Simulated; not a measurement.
Timings for NaSi2H2F: HF and r²SCAN

NaSi2H2F has 6 atoms, and is taken here as neutral and with spin multiplicity 1. A run at the r²SCAN-D4/def2-SVP level (75 basis functions) needed 6.3 s, on 1 thread of an AMD EPYC (Zen 3).

Neighbour distances include: Si–Si 2.27 Å, Na–Si 2.73 Å, Si–F 1.76 Å, Na–F 2.05 Å. Single points, computed with an electronic-structure code. Each run used 1 thread of an AMD EPYC (Zen 3).

Method     Basis                    Energy (hartree)  Wall time  Notes
r²SCAN-D4  def2-SVP (75 functions)  −841.80835        6.3 s      no search from other starts
HF         STO-3G (34 functions)    −830.06088        0.81 s

No ratio is drawn from the two times, since the runs differ in settings.

The r²SCAN-D4/def2-SVP run was launched with:
    dft run input.yaml --threads 1 --pin off --max-ram 2610MiB --events-out events.jsonl --progress --plain --runs-dir runs

Each time is the wall time of a single run on a host shared with other jobs, which makes it rough. The program was a development build of December 2026, and later builds may differ in speed. Unless noted, its times include a search for a lower state from other starts. The results hold for the settings shown, and need not be converged.
